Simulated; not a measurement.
# What PBE and CCSD(T) cost for CHBO

CHBO has 4 atoms, and is taken here as neutral and with spin multiplicity 1. A run at the CCSD(T)/def2-TZVPP level (107 basis functions) took 2.4 s, on 2 threads of an Intel Xeon Platinum 8488C (Sapphire Rapids). Every run below took under ten seconds.

Neighbour distances: C–O 1.12 Å, B–H 1.24 Å. No bond of normal length joins BH and CO, which come within 2.95 Å. Single points, computed with an electronic-structure code. Settings: def2-TZVPP (107 functions). Each run used 2 threads of an Intel Xeon Platinum 8488C (Sapphire Rapids).

| Method | Energy (hartree) | Correlation energy (hartree) | HOMO–LUMO gap (eV) | Wall time | Notes |
| --- | --- | --- | --- | --- | --- |
| PBE-D4 | −138.47566 | – | – | 0.45 s |  |
| r²SCAN-D4 | −138.56343 | – | – | 0.80 s |  |
| B3LYP-D4 | −138.66476 | – | – | 0.55 s |  |
| PBE0-D4 | −138.48079 | – | 4.31 | 0.50 s |  |
| ωB97M-V | −138.61996 | – | – | 1.4 s |  |
| CCSD(T) | −138.39046 | −0.47417 | – | 2.4 s | 3 frozen orbitals |

At the same numerical settings on the same kind of machine, CCSD(T) took about 1.7 times as long as ωB97M-V.

The CCSD(T) run was launched with `dft run in.yaml --threads 2 --pin off --events-out ev --progress --plain --max-ram 4352MiB`.

Times are wall-clock times, each measured once on a host shared with other jobs, which makes it rough. The times of the program are those of a development build of December 2026. Unless noted, its times include a search for a lower state from other starts. Results belong to these settings; their convergence is not shown here.
